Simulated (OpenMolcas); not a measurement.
# How long does CCSD(T) take for InHSCl?

InHSCl (SMILES [SH][In][Cl]) has 4 atoms, and is taken here as neutral and with spin multiplicity 2. A run at the CCSD(T)/def2-SVP level (67 basis functions) needed 22 s in OpenMolcas, on 1 thread of an Arm Neoverse V1.

Neighbour distances: In–Cl 2.40 Å, In–S 2.58 Å, S–H 1.33 Å. Single points, computed with OpenMolcas 26.06. Settings: def2-SVP (67 functions); core potential. Each one ran with 1 thread of an Arm Neoverse V1.

| Method | Energy (hartree) | Dipole (D) | Wall time | Notes |
| --- | --- | --- | --- | --- |
| SVWN5 | −1045.74558 | 1.50 | 16 s | unrestricted; also forces |
| r²SCAN | −1048.93721 | 1.99 | 28 s | unrestricted; also forces |
| HF | −1046.62813 | 2.76 | 5.7 s | unrestricted; also forces |
| PBE0 | −1048.62812 | 2.09 | 20 s | unrestricted; also forces |
| CCSD(T) | −1046.99743 | – | 22 s | 14 frozen orbitals; restricted open-shell |

On like hardware and at like settings, r²SCAN took about 1.8 times as long as SVWN5, and PBE0 about 1.3 times. No ratio to SVWN5 is drawn for CCSD(T), since the runs differ in settings.

The CCSD(T) run was launched with `pymolcas test.inp > test.log`.

Each time is the wall time of a single run on a host shared with other jobs, which makes it rough. The results hold for the settings shown, and need not be converged.
